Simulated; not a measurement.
# The cost of calculations on Sn3Si13

The system is a periodic cell of composition Sn3Si13. A run at the HSE06 level (64 atoms, 1×1×1 k mesh) needed 4.5 min, on 7 threads of an Arm Neoverse V2. Every run below took under five minutes.

Cell: 64 atoms, space group P1, edges of 11.282 Å, angles of 90°, 22.43 Å³ per atom. Single point with forces, populations and analysis of states, computed with an electronic-structure code. Settings: plane waves to 420 eV with PAW; a 1×1×1 k mesh; no spin polarisation. HSE06 took 4.5 min on 7 threads of an Arm Neoverse V2. Result: gap 0.87 eV, largest force 0.098 eV/Å.

Starting cell: 64 atoms, space group P1, edges of 11.286 Å, angles of 90°, 22.46 Å³ per atom. Relaxation of the atoms and part of the cell, run with an electronic-structure code. Further output: populations. Settings: plane waves to 420 eV with PAW; a 1×1×1 shifted k mesh; no spin polarisation. PBEsol took 40 s on 7 threads of an Arm Neoverse V2. Result: relaxed volume 22.43 Å³/atom, gap 1.04 eV.

The HSE06 run was launched with `dft run in.yaml --threads 7 --pin off --max-ram 13300MiB --runs-dir r --events-out ev --progress --plain`.

Each time is the wall time of a single run on a shared host, where other jobs can slow it. The times of the program are those of a development build of December 2026. Gaps are read on the k mesh, which can miss the band edges. Results belong to these settings; their convergence is not shown here.
